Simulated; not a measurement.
# NaP2HF2 at 3 levels of theory: results, times and hardware

NaP2HF2 has 6 atoms, and is taken here as neutral and with spin multiplicity 1. A run at the CCSD(T)/def2-SVP level (84 basis functions) took 9.0 s, on 1 thread of an Arm Neoverse V1. Every run below took under ten seconds.

Neighbour distances include: P–P 2.09 Å, Na–P 2.77 to 3.01 Å, P–F 1.77 to 1.81 Å, Na–F 2.13 to 2.20 Å. Single points, run with an electronic-structure code. Each run used 1 thread of an Arm Neoverse V1.

| Method | Basis | Energy (hartree) | Correlation energy (hartree) | Wall time | Notes |
| --- | --- | --- | --- | --- | --- |
| MP2 | def2-TZVPP (192 functions) | −1043.94381 | −0.97672 | 9.3 s | 13 frozen orbitals |
| CCSD(T) | def2-SVP (84 functions) | −1043.07224 | −0.65816 | 9.0 s | 13 frozen orbitals |

No cost ratio is given, since the runs differ in settings.

Another geometry was used too. Neighbour distances include: P–P 2.06 Å, Na–P 2.65 to 2.88 Å, P–F 1.77 to 1.85 Å, Na–F 1.95 to 2.05 Å. Single point, run with an electronic-structure code. Settings: def2-SVP (84 functions); no search from other starts. r²SCAN-D4 took 2.9 s on 1 thread of an Arm Neoverse V1. Result: energy −1044.76241 hartree.

The CCSD(T)/def2-SVP run was launched with `dft run input.yaml --threads 1 --pin off --max-ram 2610MiB --events-out events.jsonl --progress --plain --runs-dir runs`.

Times are wall-clock times, each measured once on a host shared with other jobs, which makes it rough. The program was a development build of December 2026, and later builds may differ in speed. Unless noted, its times include a search for a lower state from other starts. Results belong to these settings; their convergence is not shown here.
